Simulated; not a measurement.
# Sc2Ga3N3 at 2 levels of theory: results, times and hardware

The system is a crystal of composition Sc2Ga3N3. A run at the r²SCAN level (8 atoms, 14×14×14 k mesh) took 73 s, on 1 thread of an AMD EPYC 9R45 (Zen 5).

Starting cell: 8 atoms, space group I4/mmm, edges of 11.668 Å, angles of 164.7°, 164.7° and 21.7°, 13.85 Å³ per atom. Relaxation of cell and atoms, run with an electronic-structure code. Settings: plane waves to 420 eV with PAW; a 14×14×14 k mesh; no spin polarisation. PBE took 3.9 min on 1 thread of an AMD EPYC 9R45 (Zen 5). Result: relaxed volume 13.89 Å³/atom, no gap.

Another cell: 8 atoms, space group I4/mmm, edges of 11.723 Å, angles of 164.8°, 164.8° and 21.6°, 13.89 Å³ per atom. Single point with forces and stress, run with an electronic-structure code. Settings: plane waves to 500 eV with PAW; a 14×14×14 k mesh; no spin polarisation. r²SCAN took 73 s on 1 thread of an AMD EPYC 9R45 (Zen 5). Result: no gap, pressure −3.1 GPa, largest force 0.201 eV/Å.

The r²SCAN run was launched with `dft run input.yaml --threads 1 --pin off --max-ram 2560MiB --backend cpu --events-out ev --progress --plain --runs-dir out`.

Times are wall-clock times, each measured once on a shared host, where other jobs can slow it. The times of the program are those of a development build of December 2026. The results hold for the settings shown, and need not be converged.
